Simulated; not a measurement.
# How long does B2PLYP take for C2H4BrFSi?

C2H4BrFSi has 9 atoms, and is taken here with a charge of −1 and with spin multiplicity 2. A run at the B2PLYP/def2-TZVP level (202 basis functions) needed 30 s, on 4 threads of an Arm Neoverse V2.

Neighbour distances include: Si–Br 2.22 Å, Si–C 1.87 Å, C–F 1.35 Å, C–C 1.32 Å. Single point with forces, computed with an electronic-structure code. Settings: def2-TZVP (202 functions); unrestricted. B2PLYP (17 frozen orbitals) took 30 s on 4 threads of an Arm Neoverse V2. Result: energy −3041.54277 hartree.

Another geometry was used too. Neighbour distances include: Si–Br 2.22 Å, Si–C 1.88 Å, C–F 1.41 Å, C–C 1.31 Å. The geometry need not be a minimum. Single point, computed with an electronic-structure code. Settings: def2-SVPD (160 functions); unrestricted. HF took 24 s on 4 threads of an Arm Neoverse V2. Result: energy −3038.27050 hartree.

The B2PLYP/def2-TZVP run was launched with `dft run in.yaml --threads 4 --pin off --events-out ev --progress --plain --max-ram 10444MiB`.

Times are wall-clock times, each measured once on a host shared with other jobs, which makes it rough. The program was a development build of December 2026, and later builds may differ in speed. Unless noted, its times include a search for a lower state from other starts. Results belong to these settings; their convergence is not shown here.
